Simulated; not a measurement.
# Timings for MgCd3Se4: PBE, HSE06 and more

The system is a crystal of composition MgCd3Se4. A run at the HSE06 level (8 atoms, 4×2×4 k mesh) took 4.6 min, on 4 threads of an Arm Neoverse V1. Every run below took under five minutes.

Cell: 8 atoms, space group Pmm2, edges of 4.309, 8.607 and 6.078 Å, angles of 90°, 28.18 Å³ per atom. Single points with forces, stress and bands on a path, computed with an electronic-structure code. Settings: no spin polarisation. Each one ran with 4 threads of an Arm Neoverse V1.

| Method | Basis | k mesh | Gap (eV) | Pressure (GPa) | Largest force (eV/Å) | Wall time | Notes |
| --- | --- | --- | --- | --- | --- | --- | --- |
| PBE | PAW, 420 eV | 6×4×4 | 0.99 | 1.4 | 0.029 | 47 s | also fields on a grid |
| r²SCAN | PAW, 500 eV | 6×4×4 | 1.50 | 0.0 | 0.002 | 37 s |  |
| HSE06 | PAW, 420 eV | 4×2×4 | 1.93 | 0.3 | 0.009 | 4.6 min |  |
| PBE0 | PAW, 420 eV | 4×2×4 | 2.56 | 0.2 | 0.015 | 4.6 min |  |

No ratio to PBE is drawn for r²SCAN, HSE06 or PBE0, since the runs differ in settings.

Starting cell: 8 atoms, space group Pmm2, edges of 4.352, 8.689 and 6.136 Å, angles of 90°, 29.00 Å³ per atom. Relaxation of cell and atoms, computed with an electronic-structure code. Settings: plane waves to 500 eV with PAW; a 6×4×4 k mesh; no spin polarisation. r²SCAN took 2.0 min on 4 threads of an Arm Neoverse V1. Result: relaxed volume 28.18 Å³/atom, gap 1.50 eV.

The HSE06 run was launched with `dft run input.yaml --threads 4 --pin off --max-ram 5529MiB --backend cpu --events-out ev --progress --plain --runs-dir out`.

Times are wall-clock times, each measured once on a host shared with other jobs, which makes it rough. The times of the program are those of a development build of December 2026. Gaps are read on the k mesh, which can miss the band edges. The results hold for the settings shown, and need not be converged.
